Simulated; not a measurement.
# AlSi3H9O: results and run times by method

AlSi3H9O (SMILES [AlH2][SiH]([SiH3])O[SiH3]) has 14 atoms, and is taken here as neutral and with spin multiplicity 1. A run at the CCSD(T)/def2-TZVPP level (325 basis functions) finished in 4.4 min, on 4 threads of an Intel Xeon 6975P-C (Granite Rapids). Every run below took under five minutes.

Neighbour distances include: Si–Si 2.35 Å, Al–Si 2.46 Å, Si–O 1.64 to 1.65 Å, Si–H 1.48 to 1.50 Å. Single points, run with an electronic-structure code. Each run used 4 threads of an Intel Xeon 6975P-C (Granite Rapids).

| Method | Basis | Energy (hartree) | Correlation energy (hartree) | HOMO–LUMO gap (eV) | Dipole (D) | Wall time | Notes |
| --- | --- | --- | --- | --- | --- | --- | --- |
| BLYP-D4 | def2-TZVPP (325 functions) | −1191.65209 | – | 3.17 | – | 2.5 s |  |
| revPBE-D4 | def2-TZVPP (325 functions) | −1191.42570 | – | 3.23 | – | 2.4 s |  |
| B97M-V | def2-TZVPP (325 functions) | −1191.36658 | – | 3.52 | – | 8.0 s |  |
| r²SCAN-D4 | def2-TZVPP (325 functions) | −1191.51512 | – | 3.63 | 0.20 | 4.9 s | also forces |
| HSE06-D4 | def2-TZVPP (325 functions) | −1191.06974 | – | 4.20 | – | 4.6 s |  |
| PBE0-D4 | def2-TZVPP (325 functions) | −1191.10069 | – | 4.96 | – | 3.7 s |  |
| ωB97X-V | def2-TZVPP (325 functions) | −1191.46194 | – | 9.03 | – | 7.5 s |  |
| B2PLYP | def2-TZVPP (325 functions) | −1191.12533 | – | – | – | 7.0 s | 21 frozen orbitals |
| MP2 | def2-QZVPP (607 functions) | −1189.73779 | −0.74018 | – | – | 26 s | 21 frozen orbitals |
| RPA@PBE | def2-TZVPP (325 functions) | −1190.16601 | −1.28806 | – | – | 6.5 s | 21 frozen orbitals |
| CCSD(T) | def2-TZVPP (325 functions) | −1189.75027 | −0.79121 | – | – | 4.4 min | 21 frozen orbitals |

With matching settings and hardware, B2PLYP/def2-TZVPP took about 2.8 times as long as BLYP-D4/def2-TZVPP, RPA@PBE/def2-TZVPP about 2.6 times and CCSD(T)/def2-TZVPP about 110 times. No ratio to BLYP-D4/def2-TZVPP is drawn for r²SCAN-D4/def2-TZVPP or MP2/def2-QZVPP, since the runs differ in settings.

The CCSD(T)/def2-TZVPP run was launched with `dft run in.yaml --threads 4 --pin off --events-out ev --progress --plain --max-ram 10444MiB`.

Times are wall-clock times, each measured once on a host shared with other jobs, which makes it rough. The times of the program are those of a development build of December 2026. Unless noted, its times include a search for a lower state from other starts. Results belong to these settings; their convergence is not shown here.
